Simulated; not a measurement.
# How long does r²SCAN take for CMgO2S?

CMgO2S has 5 atoms, and is taken here as neutral and with spin multiplicity 1. A run at the r²SCAN-D4/def2-SVP level (78 basis functions) finished in 1.9 s, on 2 threads of an Arm Neoverse V1. Every run below took under ten seconds.

Neighbour distances include: Mg–S 2.64 Å, S–O 1.83 Å, C–S 1.77 Å, Mg–O 1.93 to 2.00 Å. Single points, run with an electronic-structure code. Each one ran with 2 threads of an Arm Neoverse V1.
- r²SCAN-D4 (def2-SVP, 78 functions; no search from other starts): 1.9 s; energy −786.25655 hartree
- HF (STO-3G, 33 functions): 0.20 s; energy −775.21642 hartree

No cost ratio is given, since the runs differ in settings.

The r²SCAN-D4/def2-SVP run was launched with `dft run input.yaml --threads 2 --pin off --max-ram 4350MiB --events-out events.jsonl --progress --plain --runs-dir runs`.

Each time is the wall time of a single run on a shared host, where other jobs can slow it. The times of the program are those of a development build of December 2026. Unless noted, its times include a search for a lower state from other starts. Results belong to these settings; their convergence is not shown here.
